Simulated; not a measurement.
# The cost of calculations on Si2H3OCl

Si2H3OCl has 7 atoms, and is taken here as neutral and with spin multiplicity 1. A run at the CCSD(T)/def2-TZVPP level (199 basis functions) needed 85 s, on 2 threads of an Arm Neoverse V1. Every run below took under five minutes.

Neighbour distances include: Si–Cl 2.07 Å, Si–Si 2.15 Å, Si–O 1.96 Å, Si–H 1.56 Å. Single points, run with an electronic-structure code. Settings: def2-TZVPP (199 functions). Each run used 2 threads of an Arm Neoverse V1.

| Method | Energy (hartree) | Correlation energy (hartree) | HOMO–LUMO gap (eV) | Wall time | Notes |
| --- | --- | --- | --- | --- | --- |
| PBE-D4 | −1115.69243 | – | – | 3.3 s |  |
| r²SCAN-D4 | −1116.12313 | – | – | 7.5 s |  |
| B3LYP-D4 | −1116.30600 | – | – | 4.4 s |  |
| PBE0-D4 | −1115.77294 | – | 3.91 | 6.0 s |  |
| ωB97M-V | −1116.15257 | – | – | 16 s |  |
| CCSD(T) | −1114.72897 | −0.75372 | – | 85 s | 16 frozen orbitals |

At the same numerical settings on the same kind of machine, r²SCAN-D4 took about 2.3 times as long as PBE-D4, ωB97M-V about 4.8 times and CCSD(T) about 25 times.

The CCSD(T) run was launched with `dft run in.yaml --threads 2 --pin off --events-out ev --progress --plain --max-ram 4352MiB`.

Times are wall-clock times, each measured once on a shared host, where other jobs can slow it. The program was a development build of December 2026, and later builds may differ in speed. Unless noted, its times include a search for a lower state from other starts. Results belong to these settings; their convergence is not shown here.
